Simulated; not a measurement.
Timings for CHS: PBE, CCSD(T) and more

CHS has 3 atoms, and is taken here as neutral and with spin multiplicity 2. A run at the CCSD(T)/def2-QZVPP level (157 basis functions) finished in 16 s, on 4 threads of an Arm Neoverse V1.

Neighbour distances: C–S 1.64 Å, S–H 1.37 Å. Single points, run with an electronic-structure code.

Method    Basis                       Energy (hartree)  Correlation energy (hartree)  Dipole (D)  Wall time  Hardware                                            Notes
PBE       6-31G (24 functions)        −436.43879        –                             –           0.40 s     1 thread, AMD EPYC 7R13 (Zen 3)                     unrestricted
r²SCAN    6-31G (24 functions)        −436.60890        –                             2.54        1.1 s      1 thread, AMD EPYC 7R13 (Zen 3)                     unrestricted; also forces
HF        6-31G (24 functions)        −435.75118        –                             –           0.18 s     1 thread, AMD EPYC 7R13 (Zen 3)                     unrestricted
B3LYP     6-31G (24 functions)        −436.67695        –                             –           0.55 s     1 thread, AMD EPYC 7R13 (Zen 3)                     unrestricted
PBE0      6-31G (24 functions)        −436.46780        –                             2.52        0.58 s     1 thread, AMD EPYC 7R13 (Zen 3)                     unrestricted; also forces
r²SCANh   6-31G (24 functions)        −436.60302        –                             –           1.1 s      1 thread, AMD EPYC 7R13 (Zen 3)                     unrestricted
B2PLYP    6-31G (24 functions)        −436.43429        –                             –           0.73 s     1 thread, AMD EPYC 7R13 (Zen 3)                     6 frozen orbitals; unrestricted
RPA@PBE   6-31G (24 functions)        −435.95932        −0.23106                      –           0.67 s     1 thread, AMD EPYC 7R13 (Zen 3)                     6 frozen orbitals; unrestricted
CCSD(T)   6-31G (24 functions)        −435.89036        −0.13918                      –           0.94 s     1 thread, AMD EPYC 7R13 (Zen 3)                     6 frozen orbitals; unrestricted; also forces
CCSD(T)   def2-QZVPP (157 functions)  −436.24561        −0.35637                      –           16 s       4 threads, Arm Neoverse V1                          6 frozen orbitals; unrestricted
CCSDT(Q)  6-31G (24 functions)        −435.89151        −0.14032                      –           3.6 s      1 thread, AMD EPYC 7R13 (Zen 3)                     6 frozen orbitals; unrestricted
CCSDTQ    6-31G (24 functions)        −435.89147        −0.14028                      –           39 s       1 × NVIDIA H100 + 2 threads, AMD EPYC 7R13 (Zen 3)  6 frozen orbitals; unrestricted
full CI   6-31G (24 functions)        −435.89145        –                             –           27 s       1 × NVIDIA H100 + 2 threads, AMD EPYC 7R13 (Zen 3)  6 frozen orbitals; restricted open-shell

No ratio to PBE/6-31G is drawn for the higher levels, because of different hardware or settings or searches for a lower state. CCSDTQ/6-31G lies 1.11 millihartree below CCSD(T)/6-31G.

The CCSD(T)/def2-QZVPP run was launched with:
    dft run in.yaml --threads 4 --pin off --events-out ev --progress --plain --max-ram 9574MiB

Times are wall-clock times, each measured once on a host shared with other jobs, which makes it rough. Other jobs may have used the GPU too. The program was a development build of December 2026, and later builds may differ in speed. Unless noted, its times include a search for a lower state from other starts. Results belong to these settings; their convergence is not shown here.
